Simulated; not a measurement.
# The cost of calculations on SiH5SF

SiH5SF has 8 atoms, and is taken here as neutral and with spin multiplicity 1. A geometry optimisation at the PBE0-D4/6-31G* level (63 basis functions) took 27 s, on 1 thread of an Arm Neoverse V1. Every run below took under a minute.

Neighbour distances at the start: Si–S 2.16 Å, S–H 1.35 Å, Si–H 1.48 to 1.49 Å, F–H 0.93 Å. No bond of normal length joins SiH4S and HF, which come within 2.60 Å. Geometry optimisation, computed with an electronic-structure code. Settings: 6-31G* (63 functions). PBE0-D4 took 27 s on 1 thread of an Arm Neoverse V1. Result: energy −790.13747 hartree, dipole 2.35 D.

Neighbour distances at the start: Si–S 2.17 Å, S–H 1.36 Å, Si–H 1.49 to 1.51 Å, F–H 0.93 Å. No bond of normal length joins SiH4S and HF, which come within 2.59 Å. Geometry optimisation, run with an electronic-structure code. Settings: def2-SVP (75 functions). PBE-D4 took 21 s on 1 thread of an Arm Neoverse V2. Result: energy −789.82370 hartree, dipole 2.25 D.

The PBE0-D4/6-31G* run was launched with `dft run input.yaml --threads 1 --pin off --max-ram 2048MiB --backend cpu --events-out ev --progress --plain --runs-dir out`.

Times are wall-clock times, each measured once on a host shared with other jobs, which makes it rough. The times of the program are those of a development build of December 2026. Unless noted, its times include a search for a lower state from other starts. The results hold for the settings shown, and need not be converged.
